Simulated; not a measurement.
SnBr2 at 8 levels of theory: results, times and hardware

SnBr2 has 3 atoms, and is taken here with a charge of +1 and with spin multiplicity 2. A run at the CCSD(T)/def2-TZVPP level (146 basis functions) needed 44 s, on 4 threads of an Arm Neoverse V1. Every run below took under five minutes.

Neighbour distances: Sn–Br 2.52 Å. Single points, computed with an electronic-structure code. Settings: unrestricted; core potential. Each run used 4 threads of an Arm Neoverse V1.

Method     Basis                       Energy (hartree)  Correlation energy (hartree)  Wall time  Notes
PBE-D4     def2-TZVPP (146 functions)  −5361.62259       –                             13 s
r²SCAN-D4  def2-TZVPP (146 functions)  −5362.43539       –                             29 s
B3LYP-D4   def2-TZVPP (146 functions)  −5362.51937       –                             16 s
PBE0-D4    def2-TZVPP (146 functions)  −5361.79631       –                             6.5 s
ωB97M-V    def2-TZVPP (146 functions)  −5362.04253       –                             23 s
B2PLYP     def2-TZVPP (146 functions)  −5361.40764       –                             23 s       22 frozen orbitals
MP2        def2-QZVPP (260 functions)  −5359.73887       −1.65840                      64 s       22 frozen orbitals
CCSD(T)    def2-TZVPP (146 functions)  −5358.82822       −0.84876                      44 s       22 frozen orbitals

No ratio to PBE-D4/def2-TZVPP is drawn for the higher levels, because of different settings or searches for a lower state.

The CCSD(T)/def2-TZVPP run was launched with:
    dft run in.yaml --threads 4 --pin off --events-out ev --progress --plain --max-ram 10444MiB

Times are wall-clock times, each measured once on a host shared with other jobs, which makes it rough. The program was a development build of December 2026, and later builds may differ in speed. Unless noted, its times include a search for a lower state from other starts. The results hold for the settings shown, and need not be converged.
